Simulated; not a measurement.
# How long does r²SCAN take for AlBSnH5O?

AlBSnH5O has 9 atoms, and is taken here as neutral and with spin multiplicity 2. A run at the r²SCAN-D4/def2-SVP level (97 basis functions) took 5.4 s, on 2 threads of an Arm Neoverse V2. Every run below took under ten seconds.

Neighbour distances include: Al–Sn 2.98 Å, Sn–O 2.43 Å, Al–O 1.93 Å, Al–B 2.22 Å. Single points, computed with an electronic-structure code. Settings: unrestricted. Hardware for each run: 2 threads of an Arm Neoverse V2.

| Method | Basis | Energy (hartree) | Wall time | Notes |
| --- | --- | --- | --- | --- |
| r²SCAN-D4 | def2-SVP (97 functions) | −559.56897 | 5.4 s | no search from other starts; core potential |
| HF | STO-3G (51 functions) | −6303.23662 | 5.1 s |  |

No ratio is drawn from the two times, since the runs differ in settings. ⟨S²⟩ of the unrestricted determinant reaches 1.30, against 0.75 for a pure spin state.

The r²SCAN-D4/def2-SVP run was launched with `dft run input.yaml --threads 2 --pin off --max-ram 4350MiB --events-out events.jsonl --progress --plain --runs-dir runs`.

Each time is the wall time of a single run on a host shared with other jobs, which makes it rough. The times of the program are those of a development build of December 2026. Unless noted, its times include a search for a lower state from other starts. Results belong to these settings; their convergence is not shown here.
